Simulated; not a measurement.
The cost of calculations on Ta16SiN14

The system is a supercell of composition Ta16SiN14. A run at the r²SCAN level (31 atoms, 3×3×3 k mesh) took 53 s, on 8 threads of an Intel Xeon at 2.5 GHz (Skylake/Cascade Lake). Every run below took under a minute.

Cell: 31 atoms, edges of 7.648 Å, angles of 109.5°, 11.11 Å³ per atom. Single points with forces, run with an electronic-structure code. Settings: a 3×3×3 k mesh; no spin polarisation. Each run used 8 threads of an Intel Xeon at 2.5 GHz (Skylake/Cascade Lake).

Method  Basis                         Gap (eV)  Largest force (eV/Å)  Wall time
LDA     PAW (an earlier set), 420 eV  none      0.321                 32 s
PBEsol  PAW (an earlier set), 420 eV  none      0.200                 24 s
r²SCAN  PAW (an earlier set), 500 eV  none      0.370                 53 s

No ratio to LDA is drawn for r²SCAN, since the runs differ in settings.

The r²SCAN run was launched with:
    dft run input.yaml --threads 8 --pin off --max-ram 19783MiB --backend cpu --events-out ev --progress --plain --runs-dir out

Each time is the wall time of a single run on a shared host, where other jobs can slow it. The times of the program are those of a development build of December 2026. The results hold for the settings shown, and need not be converged.
